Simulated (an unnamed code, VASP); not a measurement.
# LaO3I: results and run times by method

The system is a crystal of composition LaO3I. A run at the HSE06+SOC level (5 atoms, 2×2×2 k mesh) needed 73 s in the unnamed code, on 2 threads of an Intel Xeon Platinum 8488C (Sapphire Rapids).

Cell: 5 atoms, space group Pm-3m, edges of 4.429 Å, angles of 90°, 17.38 Å³ per atom. Single point with forces, stress, DOS, Bader charges, populations and fields on a grid, run with the unnamed code. Settings: plane waves to 420 eV with fully relativistic PAW; a 2×2×2 k mesh; noncollinear spin. HSE06+SOC took 73 s on 2 threads of an Intel Xeon Platinum 8488C (Sapphire Rapids). Result: no gap, pressure 3.8 GPa.

Starting cell: 5 atoms, space group Pm-3m, edges of 4.497 Å, angles of 90°, 18.19 Å³ per atom. Relaxation of cell and atoms, computed with VASP 6.6.1. Settings: plane waves to 600 eV with PAW (I, La, O); a 4×4×4 k mesh; no spin polarisation; PBE. Result: relaxed volume 16.98 Å³/atom, no gap.

The HSE06+SOC run was launched with `dft run input.yaml --threads 2 --pin off --max-ram 5120MiB --backend cpu --events-out ev --progress --plain --runs-dir out`.

Times are wall-clock times, each measured once on a host shared with other jobs, which makes it rough. The times of the unnamed code are those of a development build of December 2026. With spin, its times can include a search for a lower state. The 2×2×2 mesh is coarse, and a denser one would cost more. The results hold for the settings shown, and need not be converged.
